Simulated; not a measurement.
# The cost of calculations on C6H9O

C6H9O (SMILES CC1=COCC[CH+]1) has 16 atoms, and is taken here with a charge of +1 and with spin multiplicity 1. A run at the CCSD(T)/def2-SVP level (143 basis functions) finished in 32 s, on 4 threads of an Arm Neoverse V1. Every run below took under a minute.

Neighbour distances: C–O 1.28 to 1.47 Å, C–C 1.37 to 1.51 Å, C–H 1.10 to 1.11 Å. Single points, computed with an electronic-structure code. Hardware for each run: 4 threads of an Arm Neoverse V1.

| Method | Basis | Energy (hartree) | Correlation energy (hartree) | Wall time | Notes |
| --- | --- | --- | --- | --- | --- |
| MP2 | def2-TZVPP (343 functions) | −308.35093 | −1.18809 | 9.9 s | 7 frozen orbitals |
| CCSD(T) | def2-SVP (143 functions) | −307.89108 | −1.07373 | 32 s | 7 frozen orbitals |

No cost ratio is given, since the runs differ in settings.

Another geometry was used too. Neighbour distances: C–O 1.27 to 1.44 Å, C–C 1.37 to 1.53 Å, C–H 1.08 to 1.10 Å. Single point, run with an electronic-structure code. Settings: def2-SVP (143 functions); no search from other starts. r²SCAN-D4 took 1.9 s on 4 threads of an Arm Neoverse V1. Result: energy −308.57937 hartree.

The CCSD(T)/def2-SVP run was launched with `dft run input.yaml --threads 4 --pin off --max-ram 7830MiB --events-out events.jsonl --progress --plain --runs-dir runs`.

Times are wall-clock times, each measured once on a host shared with other jobs, which makes it rough. The times of the program are those of a development build of December 2026. Unless noted, its times include a search for a lower state from other starts. The results hold for the settings shown, and need not be converged.
